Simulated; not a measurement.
How long does PBE0 take for GaNH6O3?

GaNH6O3 (SMILES [NH3+][Ga-]([OH])([OH])[OH]) has 11 atoms, and is taken here as neutral and with spin multiplicity 3, which need not be its ground state. A run at the PBE0/def2-SVPD level (175 basis functions) needed 2.4 min, on 2 threads of an Arm Neoverse V2. Every run below took under five minutes.

Neighbour distances: Ga–O 1.81 Å, Ga–N 2.08 Å, O–H 0.96 Å, N–H 1.02 Å. Single point, run with an electronic-structure code. Settings: def2-SVPD (175 functions); unrestricted. PBE0 took 2.4 min on 2 threads of an Arm Neoverse V2. Result: energy −2207.79919 hartree.

Another geometry was used too. Neighbour distances: Ga–O 1.75 to 1.76 Å, Ga–N 2.13 Å, O–H 0.95 Å, N–H 1.02 Å. Single point, run with an electronic-structure code. Settings: def2-SVP (118 functions); unrestricted; no search from other starts. r²SCAN-D4 took 6.9 s on 2 threads of an Arm Neoverse V2. Result: energy −2208.16077 hartree.

The PBE0/def2-SVPD run was launched with:
    dft run input.yaml --threads 2 --pin off --max-ram 5220MiB --events-out events.jsonl --progress --plain --runs-dir runs

Times are wall-clock times, each measured once on a host shared with other jobs, which makes it rough. The program was a development build of December 2026, and later builds may differ in speed. Unless noted, its times include a search for a lower state from other starts. Results belong to these settings; their convergence is not shown here.
